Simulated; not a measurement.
# Pd4: results and run times by method

Pd4 has 4 atoms, and is taken here with a charge of +1 and with spin multiplicity 4, which need not be its ground state. A run at the RPA@PBE/def2-TZVP level (160 basis functions) needed 25 s, on 2 threads of an Intel Xeon Platinum 8259CL (Cascade Lake), building on an earlier run. Every run below took under five minutes.

Neighbour distances: Pd–Pd 2.60 Å. Single points, run with an electronic-structure code. Settings: def2-TZVP (160 functions); unrestricted; no search from other starts; core potential; started from an earlier run. Each one ran with 2 threads of an Intel Xeon Platinum 8259CL (Cascade Lake).

| Method | Energy (hartree) | Correlation energy (hartree) | Wall time | Notes |
| --- | --- | --- | --- | --- |
| BLYP-D4 | −511.37139 | – | 13 s |  |
| PBE-D4 | −511.55015 | – | 7.5 s |  |
| B97M-V | −511.40711 | – | 34 s |  |
| r²SCAN-D4 | −511.63183 | – | 18 s |  |
| B3LYP-D4 | −511.61734 | – | 21 s |  |
| HSE06-D4 | −511.38661 | – | 20 s |  |
| PBE0-D4 | −511.38850 | – | 23 s |  |
| PBE-QIDH | −510.83672 | – | 1.8 min | no frozen orbitals |
| MP2 | −509.83948 | −1.86081 | 77 s | no frozen orbitals |
| RPA@PBE | −510.42060 | −2.62780 | 25 s | no frozen orbitals |

No ratio to PBE-D4 is drawn for the higher levels, because of a start from an earlier run.

The RPA@PBE run was launched with `dft run in.yaml --threads 2 --pin off --events-out ev --progress --plain --max-ram 4352MiB`.

Each time is the wall time of a single run on a shared host, where other jobs can slow it. The program was a development build of December 2026, and later builds may differ in speed. The results hold for the settings shown, and need not be converged.
